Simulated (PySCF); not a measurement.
How long does ωB97X take for DyB3H12?

DyB3H12 has 16 atoms, and is taken here as neutral and with spin multiplicity 1. A run at the ωB97X level (135 basis functions) finished in 7.9 s in PySCF, on 4 threads of an Arm Neoverse V1, building on an earlier run. Every run below took under a minute.

Neighbour distances: Dy–B 2.46 Å, Dy–H 2.26 to 2.31 Å, B–H 1.20 to 1.26 Å. Single points with forces, computed with PySCF 2.14.0. Settings: Dy lcecp-1-SVP with ECP55, B def2-SVP, H def2-SVP (135 functions); density fitting; 9 f electrons in the core, outside the multiplicity; started from an earlier run. Hardware for each run: 4 threads of an Arm Neoverse V1.

Method  Energy (hartree)  HOMO–LUMO gap (eV)  Wall time
M06-L   −118.86160        5.62                11 s
r²SCAN  −118.78254        5.26                10 s
ωB97X   −118.81335        11.01               7.9 s

No ratio to M06-L is drawn for ωB97X, because of a start from an earlier run.

The ωB97X run was launched with:
    OMP_NUM_THREADS=4 python run.py

Each time is the wall time of a single run on a shared host, where other jobs can slow it. Results belong to these settings; their convergence is not shown here.
